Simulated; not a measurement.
# How long does CCSD(T) take for CH5AlS2?

CH5AlS2 has 9 atoms, and is taken here as neutral and with spin multiplicity 1. A run at the CCSD(T)/def2-TZVPP level (227 basis functions) needed 41 s, on 4 threads of a virtual AMD Turin. Every run below took under a minute.

Neighbour distances: Al–S 2.03 to 2.57 Å, Al–C 1.94 Å, S–H 1.34 to 1.35 Å, C–H 1.09 Å. The geometry need not be a minimum. Single points, computed with an electronic-structure code. Each one ran with 4 threads of a virtual AMD Turin.

| Method | Basis | Energy (hartree) | Correlation energy (hartree) | HOMO–LUMO gap (eV) | Wall time | Notes |
| --- | --- | --- | --- | --- | --- | --- |
| BLYP-D4 | def2-TZVPP (227 functions) | −1080.01044 | – | – | 1.7 s |  |
| PBE-D4 | def2-TZVPP (227 functions) | −1079.49123 | – | – | 1.6 s |  |
| B97M-V | def2-TZVPP (227 functions) | −1079.76411 | – | – | 5.5 s |  |
| r²SCAN-D4 | def2-TZVPP (227 functions) | −1079.91875 | – | – | 2.8 s |  |
| HF | STO-3G (37 functions) | −1065.65154 | – | – | 0.21 s |  |
| B3LYP-D4 | def2-TZVPP (227 functions) | −1080.09690 | – | – | 2.9 s |  |
| PBE0-D4 | def2-TZVPP (227 functions) | −1079.58513 | – | 5.05 | 2.2 s |  |
| ωB97M-V | def2-TZVPP (227 functions) | −1079.93229 | – | – | 5.5 s |  |
| PBE-QIDH | def2-TZVPP (227 functions) | −1079.31316 | – | – | 5.5 s | 16 frozen orbitals |
| MP2 | def2-QZVPP (417 functions) | −1078.54548 | −0.66450 | – | 15 s | 16 frozen orbitals |
| RPA@PBE | def2-TZVPP (227 functions) | −1078.86635 | −1.06762 | – | 7.0 s | 16 frozen orbitals |
| CCSD(T) | def2-TZVPP (227 functions) | −1078.54875 | −0.69903 | – | 41 s | 16 frozen orbitals |

On like hardware and at like settings, PBE-QIDH/def2-TZVPP took about 3.5 times as long as PBE-D4/def2-TZVPP, RPA@PBE/def2-TZVPP about 4.5 times and CCSD(T)/def2-TZVPP about 26 times. No ratio to PBE-D4/def2-TZVPP is drawn for MP2/def2-QZVPP, since the runs differ in settings.

Neighbour distances at the start: Al–S 2.20 Å, Al–C 1.98 Å, S–H 1.33 Å, C–H 1.09 Å. Geometry optimisation, computed with an electronic-structure code. Settings: def2-TZVP (172 functions). PBE0-D4 took 11 s on one NVIDIA H100 GPU and 2 threads of an AMD EPYC 7R13 (Zen 3). Result: energy −1079.64313 hartree, dipole 2.74 D.

The CCSD(T)/def2-TZVPP run was launched with `dft run in.yaml --threads 4 --pin off --events-out ev --progress --plain --max-ram 9574MiB`.

Each time is the wall time of a single run on a host shared with other jobs, which makes it rough. Other jobs may have used the GPU too. The times of the program are those of a development build of December 2026. Unless noted, its times include a search for a lower state from other starts. The results hold for the settings shown, and need not be converged.
